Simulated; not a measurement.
# How long does CCSD(T) take for CH9GeNSi?

CH9GeNSi (SMILES [CH3][GeH2][SiH2]N) has 13 atoms, and is taken here as neutral and with spin multiplicity 1. A run at the CCSD(T)/def2-TZVPP level (278 basis functions) needed 3.0 min, on 4 threads of an Intel Xeon Platinum 8259CL (Cascade Lake).

Neighbour distances include: Ge–Si 2.39 Å, Ge–C 1.96 Å, Si–N 1.73 Å, Ge–H 1.55 Å. Single points, computed with an electronic-structure code. Each one ran with 4 threads of an Intel Xeon Platinum 8259CL (Cascade Lake).

| Method | Basis | Energy (hartree) | Correlation energy (hartree) | HOMO–LUMO gap (eV) | Dipole (D) | Wall time | Notes |
| --- | --- | --- | --- | --- | --- | --- | --- |
| LDA | def2-TZVPP (278 functions) | −2459.64235 | – | 4.73 | – | 1.6 s |  |
| revPBE-D4 | def2-TZVPP (278 functions) | −2464.62018 | – | 4.85 | – | 2.5 s |  |
| B97M-V | def2-TZVPP (278 functions) | −2464.37939 | – | 5.30 | – | 9.0 s |  |
| r²SCAN-D4 | def2-TZVPP (278 functions) | −2464.75613 | – | 5.46 | 1.72 | 4.7 s | also forces |
| BHLYP-D4 | def2-TZVPP (278 functions) | −2464.77932 | – | 8.66 | – | 4.2 s |  |
| HSE06-D4 | def2-TZVPP (278 functions) | −2464.34067 | – | 6.04 | – | 4.5 s |  |
| PBE0-D4 | def2-TZVPP (278 functions) | −2464.35349 | – | 6.80 | – | 3.8 s |  |
| B2PLYP | def2-TZVPP (278 functions) | −2464.26893 | – | – | – | 7.5 s | 16 frozen orbitals |
| MP2 | def2-QZVPP (543 functions) | −2463.08288 | −1.08860 | – | – | 29 s | 16 frozen orbitals |
| RPA@PBE | def2-TZVPP (278 functions) | −2463.21034 | −1.33589 | – | – | 6.0 s | 16 frozen orbitals |
| CCSD(T) | def2-TZVPP (278 functions) | −2462.80624 | −0.86791 | – | – | 3.0 min | 16 frozen orbitals |

On like hardware and at like settings, B2PLYP/def2-TZVPP took about 4.8 times as long as LDA/def2-TZVPP, RPA@PBE/def2-TZVPP about 3.9 times and CCSD(T)/def2-TZVPP about 120 times. No ratio to LDA/def2-TZVPP is drawn for r²SCAN-D4/def2-TZVPP or MP2/def2-QZVPP, since the runs differ in settings.

The CCSD(T)/def2-TZVPP run was launched with `dft run in.yaml --threads 4 --pin off --events-out ev --progress --plain --max-ram 10444MiB`.

Times are wall-clock times, each measured once on a host shared with other jobs, which makes it rough. The program was a development build of December 2026, and later builds may differ in speed. Unless noted, its times include a search for a lower state from other starts. Results belong to these settings; their convergence is not shown here.
